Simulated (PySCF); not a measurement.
# Timings for HBr2: PBE, B3LYP and more

HBr2 (SMILES Br[BrH+]) has 3 atoms, and is taken here with a charge of +1 and with spin multiplicity 1. A run at the B3LYP-D3(BJ)/def2-TZVP level (102 basis functions) needed 1.6 s in PySCF, on 1 thread of an Arm Neoverse V1. Every run below took under ten seconds.

Neighbour distances: Br–Br 2.31 Å, Br–H 1.45 Å. Single points, run with PySCF 2.14.0 (with in-house routines). Settings: def2-TZVP (102 functions); density fitting. Each run used 1 thread of an Arm Neoverse V1.

| Method | Energy (hartree) | HOMO–LUMO gap (eV) | Wall time |
| --- | --- | --- | --- |
| OPBE | −5150.02944 | 2.06 | 4.1 s |
| PBE-D3(BJ) | −5147.76836 | 1.96 | 4.5 s |
| r²SCAN-D3(BJ) | −5148.50073 | 2.30 | 5.7 s |
| HF | −5145.04703 | 11.17 | 0.73 s |
| B3LYP-D3(BJ) | −5148.59473 | 3.73 | 1.6 s |
| HSE06 | −5147.90191 | 3.45 | 5.2 s |
| PBE0-D3(BJ) | −5147.93967 | 4.24 | 1.6 s |

With matching settings and hardware, HSE06 took about 1.2 times as long as PBE-D3(BJ). No ratio to PBE-D3(BJ) is drawn for r²SCAN-D3(BJ), B3LYP-D3(BJ) or PBE0-D3(BJ), because of different settings or a very short run.

Each time is the wall time of a single run on a host shared with other jobs, which makes it rough. The results hold for the settings shown, and need not be converged.
